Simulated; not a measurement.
AlSiNH3Br: results and run times by method

AlSiNH3Br has 7 atoms, and is taken here as neutral and with spin multiplicity 1. A run at the r²SCAN-D4/def2-SVP level (97 basis functions) finished in 13 s, on 1 thread of an AMD EPYC (Zen 3). Every run below took under a minute.

Neighbour distances: Al–Br 2.33 Å, Si–N 1.63 Å, Al–N 1.81 Å, Si–H 1.47 Å. No bond of normal length joins AlSiNHBr, H and H, which come within 0.86 Å. Single points, computed with an electronic-structure code. Each one ran with 1 thread of an AMD EPYC (Zen 3).

Method     Basis                    Energy (hartree)  HOMO–LUMO gap (eV)  Wall time  Notes
r²SCAN-D4  def2-SVP (97 functions)  −3161.95361       0.61                13 s       no search from other starts
HF         STO-3G (44 functions)    −3124.56819       –                   2.7 s

No ratio is drawn from the two times, since the runs differ in settings. A busy host probably lengthened the run of HF/STO-3G.

The r²SCAN-D4/def2-SVP run was launched with:
    dft run input.yaml --threads 1 --pin off --max-ram 2610MiB --events-out events.jsonl --progress --plain --runs-dir runs

Times are wall-clock times, each measured once on a host shared with other jobs, which makes it rough. The program was a development build of December 2026, and later builds may differ in speed. Unless noted, its times include a search for a lower state from other starts. Results belong to these settings; their convergence is not shown here.
